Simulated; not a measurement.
# What PBE and HSE06 cost for Si16C15Te

The system is a supercell of composition Si16C15Te with a charge of +2 per cell. A run at the HSE06 level (32 atoms, 1×1×1 shifted k mesh) took 11 s, on 8 threads of an Arm Neoverse V2, building on an earlier run. Every run below took under a minute.

Cell: 32 atoms, edges of 7.586 Å, angles of 109.5°, 10.50 Å³ per atom. Single points with forces, run with an electronic-structure code. Settings: a 1×1×1 shifted k mesh; no spin polarisation. Hardware for each run: 8 threads of an Arm Neoverse V2.

| Method | Basis | Gap (eV) | Largest force (eV/Å) | Wall time | Notes |
| --- | --- | --- | --- | --- | --- |
| PBE | PAW (an earlier set), 550 eV | 2.92 | 0.014 | 2.1 s |  |
| r²SCAN | PAW (an earlier set), 500 eV | 3.34 | 0.233 | 2.8 s |  |
| HSE06 | PAW (an earlier set), 420 eV | – | 0.154 | 11 s | started from an earlier run; also populations and analysis of states |

No ratio to PBE is drawn for r²SCAN or HSE06, since the runs differ in settings. At one k point in this cell, the results of HSE06 may be off.

The HSE06 run was launched with `dft run input.yaml --threads 8 --pin off --max-ram 18841MiB --backend cpu --events-out ev --progress --plain --runs-dir out`.

Each time is the wall time of a single run on a host shared with other jobs, which makes it rough. The program was a development build of December 2026, and later builds may differ in speed. Gaps lie between the cell's highest filled and lowest empty level on the k mesh. The 1×1×1 mesh is coarse, and a denser one would cost more. Results belong to these settings; their convergence is not shown here.
